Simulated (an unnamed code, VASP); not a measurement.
# NaTl2F3 at 2 levels of theory: results, times and hardware

The system is a crystal of composition NaTl2F3. A relaxation of cell and atoms at the r²SCAN+rVV10 level (6 atoms, 12×12×2 k mesh) needed 73 s in the unnamed code, on 2 threads of an AMD EPYC 7R13 (Zen 3).

Starting cell: 6 atoms, space group P3m1, edges of 3.777, 3.777 and 10.800 Å, angles of 90°, 90° and 120°, 22.23 Å³ per atom. Relaxation of cell and atoms, computed with the unnamed code. Settings: plane waves to 500 eV with PAW; a 12×12×2 k mesh; no spin polarisation. r²SCAN+rVV10 took 73 s on 2 threads of an AMD EPYC 7R13 (Zen 3). Result: relaxed volume 21.59 Å³/atom, gap 2.86 eV.

The cell is the same as at the start above. Single point with forces and stress, run with VASP 6.6.1. Settings: plane waves to 600 eV with PAW (F, Na_pv, Tl_d); a 6×6×2 k mesh; no spin polarisation; PBEsol with 1 MPI rank on an Intel Xeon. Result: gap 2.67 eV, pressure −0.1 GPa, largest force 0.009 eV/Å.

The r²SCAN+rVV10 run was launched with `dft run input.yaml --threads 2 --pin off --max-ram 20275MiB --backend cpu --events-out ev --progress --plain --runs-dir out`.

Each time is the wall time of a single run on a shared host, where other jobs can slow it. The times of the unnamed code are those of a development build of December 2026. Gaps are read on the k mesh, which can miss the band edges. The results hold for the settings shown, and need not be converged.
